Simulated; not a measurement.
# How long does CCSD(T) take for KGeHS2?

KGeHS2 has 5 atoms, and is taken here as neutral and with spin multiplicity 1. A run at the CCSD(T)/def2-TZVP level (161 basis functions) took 47 s, on 2 threads of an Arm Neoverse V1. Every run below took under a minute.

Neighbour distances: K–Ge 3.39 Å, Ge–S 2.11 Å, K–S 3.06 Å, Ge–H 1.55 Å. Single points, run with an electronic-structure code. Hardware for each run: 2 threads of an Arm Neoverse V1.
- PBE0 (def2-TZVPD, 191 functions; also forces): 9.3 s; energy −3473.35931 hartree, HOMO–LUMO gap 4.94 eV, dipole 7.23 D
- CCSD(T) (def2-TZVP, 161 functions; 24 frozen orbitals): 47 s; energy −3471.13109 hartree, correlation energy −0.81270 hartree

No ratio is drawn from the two times, since the runs differ in settings.

Another geometry was used too. Neighbour distances: K–Ge 3.35 Å, Ge–S 2.10 Å, K–S 3.01 to 3.02 Å, Ge–H 1.55 Å. Single point, computed with an electronic-structure code. Settings: def2-SVP (97 functions); no search from other starts. r²SCAN-D4 took 2.5 s on 2 threads of an Arm Neoverse V1. Result: energy −3473.36916 hartree.

The CCSD(T)/def2-TZVP run was launched with `dft run input.yaml --threads 2 --pin off --max-ram 4350MiB --events-out events.jsonl --progress --plain --runs-dir runs`.

Each time is the wall time of a single run on a shared host, where other jobs can slow it. The times of the program are those of a development build of December 2026. Unless noted, its times include a search for a lower state from other starts. Results belong to these settings; their convergence is not shown here.
